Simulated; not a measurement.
# C3H5F2 at 2 levels of theory: results, times and hardware

C3H5F2 (SMILES F.F.[CH][C][CH2]) has 10 atoms, and is taken here as neutral and with spin multiplicity 2. A run at the r²SCAN-D4/def2-SVP level (95 basis functions) finished in 2.6 s, on 2 threads of an Arm Neoverse V2.

Neighbour distances: C–C 1.24 to 1.34 Å, F–H 0.94 to 1.02 Å, C–H 1.06 to 1.08 Å. No bond of normal length joins C3H3, HF and HF, which come within 1.48 Å. Single points, run with an electronic-structure code. Settings: unrestricted. Each run used 2 threads of an Arm Neoverse V2.

| Method | Basis | Energy (hartree) | Wall time | Notes |
| --- | --- | --- | --- | --- |
| r²SCAN-D4 | def2-SVP (95 functions) | −316.47921 | 2.6 s | no search from other starts |
| HF | STO-3G (30 functions) | −310.95485 | 0.14 s |  |

No ratio is drawn from the two times, since the runs differ in settings. ⟨S²⟩ of the unrestricted determinant reaches 1.24, against 0.75 for a pure spin state.

The r²SCAN-D4/def2-SVP run was launched with `dft run input.yaml --threads 2 --pin off --max-ram 4350MiB --events-out events.jsonl --progress --plain --runs-dir runs`.

Times are wall-clock times, each measured once on a shared host, where other jobs can slow it. The times of the program are those of a development build of December 2026. Unless noted, its times include a search for a lower state from other starts. Results belong to these settings; their convergence is not shown here.
